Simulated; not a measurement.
C5H5F6FeIP2 at 4 levels of theory: results, times and hardware

C5H5F6FeIP2 has 20 atoms, and is taken here as neutral and with spin multiplicity 5, which need not be its ground state. A run at the MP2/def2-SVP level (272 basis functions) needed 27 s, on 6 threads of an Intel Xeon at 2.7 GHz, building on an earlier run. Every run below took under a minute.

Neighbour distances include: Fe–I 2.57 Å, Fe–P 2.41 Å, Fe–C 2.21 to 2.49 Å, P–F 1.58 to 1.59 Å. Single points, run with an electronic-structure code. Settings: def2-SVP (272 functions); unrestricted; no search from other starts; core potential; started from an earlier run. Each run used 6 threads of an Intel Xeon at 2.7 GHz.

Method     Energy (hartree)  Correlation energy (hartree)  Wall time  Notes
PBE-D4     −3034.66355       –                             8.0 s
r²SCAN-D4  −3035.70381       –                             16 s
PBE0-D4    −3034.75460       –                             15 s
MP2        −3031.08417       −2.44634                      27 s       30 frozen orbitals

No ratio to PBE-D4 is drawn for r²SCAN-D4, PBE0-D4 or MP2, because of a start from an earlier run.

The MP2 run was launched with:
    dft run in.yaml --threads 6 --pin off --events-out ev --progress --plain --max-ram 7833MiB

Each time is the wall time of a single run on a shared host, where other jobs can slow it. The times of the program are those of a development build of December 2026. Results belong to these settings; their convergence is not shown here.
